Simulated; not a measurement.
# How long does G₀W₀@PBE take for HgI?

The system is a crystal of composition HgI. A run at the G₀W₀@PBE level (4 atoms, 4×4×4 k mesh) took 43 s, on one NVIDIA H100 GPU and 2 threads of an AMD EPYC 7R13 (Zen 3). Every run below took under ten minutes.

Cell: 4 atoms, space group I4/mmm, edges of 6.818 Å, angles of 138°, 138° and 60.9°, 35.13 Å³ per atom. Single points, run with an electronic-structure code. Settings: no spin polarisation.

| Method | Basis | k mesh | Gap (eV) | Pressure (GPa) | Largest force (eV/Å) | Wall time | Hardware | Notes |
| --- | --- | --- | --- | --- | --- | --- | --- | --- |
| PBE | PAW, 420 eV | 6×6×6 | 1.46 | 1.9 | 0.166 | 1.2 s | 4 threads, Intel Xeon 6975P-C (Granite Rapids) | also forces and stress |
| r²SCAN | PAW, 500 eV | 8×8×8 | 1.79 | 1.0 | 0.007 | 24 s | 2 threads, Arm Neoverse V2 | also forces, stress and bands on a path |
| HSE06 | PAW, 420 eV | 4×4×4 | 2.34 | 1.1 | 0.123 | 3.1 min | 4 threads, Intel Xeon Platinum 8259CL (Cascade Lake) | also forces, stress and bands on a path |
| HSE06 | PAW, 420 eV | 6×6×6 | 2.27 | 1.1 | 0.120 | 6.4 min | 4 threads, Arm Neoverse V1 | also forces, stress, bands on a path and fields on a grid |
| G₀W₀@HSE06 | PAW, 420 eV | 4×4×4 | 2.91 | – | – | 2.4 min | 1 × NVIDIA H100 + 2 threads, AMD EPYC 7R13 (Zen 3) | 770 empty bands; screening to 180 eV; contour deformation |
| G₀W₀@PBE | PAW, 420 eV | 4×4×4 | 2.48 | – | – | 43 s | 1 × NVIDIA H100 + 2 threads, AMD EPYC 7R13 (Zen 3) | 770 empty bands; screening to 180 eV; contour deformation |
| G₀W₀@PBE0 | PAW, 420 eV | 4×4×4 | 3.10 | – | – | 3.1 min | 1 × NVIDIA H100 + 2 threads, AMD EPYC 7R13 (Zen 3) | 770 empty bands; screening to 180 eV; contour deformation |

No ratio to PBE is drawn for the higher levels, since the runs differ in hardware and settings. From PBE to HSE06 (6×6×6 mesh) the gap goes from 1.46 to 2.27 eV. The 2.91 eV of G₀W₀@HSE06 is a quasiparticle gap; its starting point has 2.34 eV.

Starting cell: 4 atoms, space group I4/mmm, edges of 6.892 Å, angles of 136.8°, 136.8° and 62.7°, 37.83 Å³ per atom. Relaxations of cell and atoms, run with an electronic-structure code. Settings: an 8×8×8 k mesh; no spin polarisation.

| Method | Basis | Relaxed volume (Å³/atom) | Gap (eV) | Wall time | Hardware |
| --- | --- | --- | --- | --- | --- |
| PBE | PAW, 420 eV | 40.44 | 1.84 | 2.4 min | 1 thread, Arm Neoverse V1 |
| r²SCAN | PAW, 500 eV | 37.67 | 2.14 | 3.0 min | 1 thread, Intel Xeon 6975P-C (Granite Rapids) |

No ratio is drawn from the two times, since the runs differ in hardware and settings.

The r²SCAN (relaxation) run was launched with `dft run input.yaml --threads 1 --pin off --max-ram 2560MiB --backend cpu --events-out ev --progress --plain --runs-dir out`.

Times are wall-clock times, each measured once on a shared host, where other jobs can slow it. Other jobs may have used the GPU too. The times of the program are those of a development build of December 2026. Gaps are read on the k mesh, which can miss the band edges. The results hold for the settings shown, and need not be converged.
